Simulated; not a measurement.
# What PBE and CCSDT(Q) cost for WN3

WN3 has 4 atoms, and is taken here with a charge of +1 and with spin multiplicity 3, which need not be its ground state. A run at the CCSDT(Q)/def2-SVP level (74 basis functions) needed 1.8 min, on one NVIDIA H100 GPU and 2 threads of an AMD EPYC 7R13 (Zen 3). Every run below took under five minutes.

Neighbour distances: W–N 1.74 to 1.89 Å. Single points, computed with an electronic-structure code. Settings: def2-SVP (74 functions); core potential.

| Method | Energy (hartree) | Correlation energy (hartree) | Wall time | Hardware | Notes |
| --- | --- | --- | --- | --- | --- |
| PBE | −230.55078 | – | 28 s | 1 thread, AMD EPYC 7R13 (Zen 3) | unrestricted |
| r²SCAN | −230.61466 | – | 1.9 min | 1 thread, AMD EPYC 7R13 (Zen 3) | unrestricted |
| HF | −229.07521 | – | 29 s | 1 thread, AMD EPYC 7R13 (Zen 3) | unrestricted |
| B3LYP | −230.67306 | – | 31 s | 1 thread, AMD EPYC 7R13 (Zen 3) | unrestricted |
| PBE0 | −230.44586 | – | 66 s | 1 thread, AMD EPYC 7R13 (Zen 3) | unrestricted |
| ωB97M-V | −230.48547 | – | 60 s | 1 thread, AMD EPYC 7R13 (Zen 3) | unrestricted |
| B2PLYP | −230.30172 | – | 92 s | 1 thread, AMD EPYC 7R13 (Zen 3) | 7 frozen orbitals; unrestricted |
| RPA@PBE | −229.95849 | −1.06251 | 31 s | 1 thread, AMD EPYC 7R13 (Zen 3) | 7 frozen orbitals; unrestricted |
| CCSDT(Q) | −229.72899 | −0.72329 | 1.8 min | 1 × NVIDIA H100 + 2 threads, AMD EPYC 7R13 (Zen 3) | 7 frozen orbitals; restricted open-shell |

No ratio to PBE is drawn for the higher levels, because of different hardware or settings or searches for a lower state. ⟨S²⟩ of the unrestricted determinant reaches 4.17, against 2.00 for a pure spin state. The T1 diagnostic reaches 0.086, so coupled cluster is less dependable here than usual.

The CCSDT(Q) run was launched with `dft run in.yaml --threads 2 --pin off --events-out ev --progress --plain --max-ram 24576MiB --backend cuda --devices 0, --max-vram 18GiB`.

Each time is the wall time of a single run on a host shared with other jobs, which makes it rough. Other jobs may have used the GPU too. The times of the program are those of a development build of December 2026. Unless noted, its times include a search for a lower state from other starts. The results hold for the settings shown, and need not be converged.
